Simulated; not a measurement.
# What HF and r²SCAN cost for Ga2H3OF

Ga2H3OF has 7 atoms, and is taken here as neutral and with spin multiplicity 1. A run at the r²SCAN-D4/def2-SVP level (107 basis functions) took 0.96 s, on 2 threads of an Intel Xeon 6975P-C (Granite Rapids).

Neighbour distances: Ga–F 2.09 Å, Ga–O 2.16 Å, O–H 0.96 to 1.02 Å. No bond of normal length joins GaH2OF, Ga and H, which come within 1.50 Å. Single points, run with an electronic-structure code. Each run used 2 threads of an Intel Xeon 6975P-C (Granite Rapids).

| Method | Basis | Energy (hartree) | HOMO–LUMO gap (eV) | Wall time | Notes |
| --- | --- | --- | --- | --- | --- |
| r²SCAN-D4 | def2-SVP (107 functions) | −4025.88433 | 3.19 | 0.96 s | no search from other starts |
| HF | STO-3G (49 functions) | −3975.17123 | – | 1.7 s |  |

No cost ratio is given, since the runs differ in settings.

The r²SCAN-D4/def2-SVP run was launched with `dft run input.yaml --threads 2 --pin off --max-ram 4350MiB --events-out events.jsonl --progress --plain --runs-dir runs`.

Times are wall-clock times, each measured once on a shared host, where other jobs can slow it. The times of the program are those of a development build of December 2026. Unless noted, its times include a search for a lower state from other starts. The results hold for the settings shown, and need not be converged.
